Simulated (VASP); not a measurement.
How long does r²SCAN take for RuSe?

The system is a crystal of composition RuSe. A run at the r²SCAN+U level (2 atoms, 6×6×6 k mesh) finished in 72 s in VASP, with 1 MPI rank on an AMD EPYC 7R13 (Zen 3).

Cell: 2 atoms, space group Pm-3m, edges of 3.188 Å, angles of 90°, 16.20 Å³ per atom. Single points with populations, computed with VASP 6.6.1. Settings: plane waves to 520 eV with PAW (Ru_pv, Se); a 6×6×6 k mesh; spin-polarised.

Method    Gap (eV)  Pressure (GPa)  Net moment (μB)  Wall time  Hardware                                         Notes
PBE+U     none      17.2            2.01             18 s       1 MPI rank, Intel Xeon 6975P-C (Granite Rapids)  U = 6 eV on Ru
PBEsol+U  –         −16.1           0.00             34 s       1 MPI rank, AMD EPYC 7R43 (Zen 3)                U = 3 eV on Ru; total moment held; also fields on a grid
r²SCAN+U  none      −7.5            1.45             72 s       1 MPI rank, AMD EPYC 7R13 (Zen 3)                U = 2 eV on Ru; also fields on a grid

No ratio to PBE+U is drawn for r²SCAN+U, since the runs differ in hardware and settings. The time of r²SCAN+U includes a first step with PBE, which took 18 s.

Each step of the r²SCAN+U run was launched with:
    mpirun -np 1 vasp_std > vasp.out

Each time is the wall time of a single run on a host shared with other jobs, which makes it rough. Results belong to these settings; their convergence is not shown here.
